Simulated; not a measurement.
# B2P at 9 levels of theory: results, times and hardware

B2P has 3 atoms, and is taken here with a charge of +1 and with spin multiplicity 5, which need not be its ground state. A run at the CCSD(T)/def2-TZVPP level (104 basis functions) took 1.8 s, on 4 threads of an Arm Neoverse V2, building on an earlier run.

Neighbour distances: B–P 1.90 Å, B–B 1.91 Å. Single points, run with an electronic-structure code. Settings: unrestricted; no search from other starts; started from an earlier run. Each one ran with 4 threads of an Arm Neoverse V2.

| Method | Basis | Energy (hartree) | Correlation energy (hartree) | Wall time | Notes |
| --- | --- | --- | --- | --- | --- |
| PBE-D4 | def2-TZVP (99 functions) | −390.25292 | – | 0.65 s |  |
| r²SCAN-D4 | def2-TZVP (99 functions) | −390.43729 | – | 1.6 s |  |
| HF | def2-TZVP (99 functions) | −389.62881 | – | 0.35 s |  |
| B3LYP-D4 | def2-TZVP (99 functions) | −390.50663 | – | 0.80 s |  |
| r²SCANh-D4 | def2-TZVP (99 functions) | −390.43369 | – | 1.6 s |  |
| ωB97M-V | def2-TZVP (99 functions) | −390.43993 | – | 2.1 s |  |
| MP2 | def2-TZVP (99 functions) | −389.83863 | −0.20981 | 0.41 s | 7 frozen orbitals |
| RPA@PBE | def2-TZVP (99 functions) | −390.03278 | −0.43181 | 0.90 s | 7 frozen orbitals |
| CCSD(T) | def2-TZVPP (104 functions) | −389.88850 | −0.25964 | 1.8 s | 7 frozen orbitals |

No ratio to PBE-D4/def2-TZVP is drawn for the higher levels, because of different settings or a start from an earlier run.

The CCSD(T)/def2-TZVPP run was launched with `dft run in.yaml --threads 4 --pin off --events-out ev --progress --plain --max-ram 3916MiB`.

Times are wall-clock times, each measured once on a shared host, where other jobs can slow it. The times of the program are those of a development build of December 2026. The results hold for the settings shown, and need not be converged.
